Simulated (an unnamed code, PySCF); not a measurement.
C4H4B2F2S at 3 levels of theory: results, times and hardware

C4H4B2F2S (SMILES BSC=CC#CB(F)F) has 13 atoms, and is taken here as neutral and with spin multiplicity 1. An NMR calculation at the PBE0/pcSseg-1 level (180 basis functions) finished in PySCF, on 1 thread of an Arm Neoverse N1.

Neighbour distances include: C–S 1.76 Å, B–S 1.75 Å, B–F 1.32 Å, C–C 1.21 to 1.40 Å. Single points, run with the unnamed code. Each one ran with 4 threads of an Arm Neoverse V1.

Method     Basis                     Energy (hartree)  Wall time  Notes
r²SCAN-D4  def2-SVP (150 functions)  −801.80603        2.0 s      no search from other starts
HF         STO-3G (53 functions)     −789.99612        0.22 s

No ratio is drawn from the two times, since the runs differ in settings.

Neighbour distances include: C–S 1.76 Å, B–S 1.75 Å, B–F 1.32 Å, C–C 1.21 to 1.40 Å. NMR calculation with field gradients and fields on a grid, run with PySCF 2.14.0 (with in-house routines). Settings: pcSseg-1 (180 functions); density fitting; PBE0. Result: mean C shielding 64.7 ppm, mean H shielding 24.79 ppm, HOMO–LUMO gap 5.01 eV.

The r²SCAN-D4/def2-SVP run was launched with:
    dft run input.yaml --threads 4 --pin off --max-ram 7830MiB --events-out events.jsonl --progress --plain --runs-dir runs

Times are wall-clock times, each measured once on a host shared with other jobs, which makes it rough. The times of the unnamed code are those of a development build of December 2026. Unless noted, its times include a search for a lower state from other starts. Results belong to these settings; their convergence is not shown here.
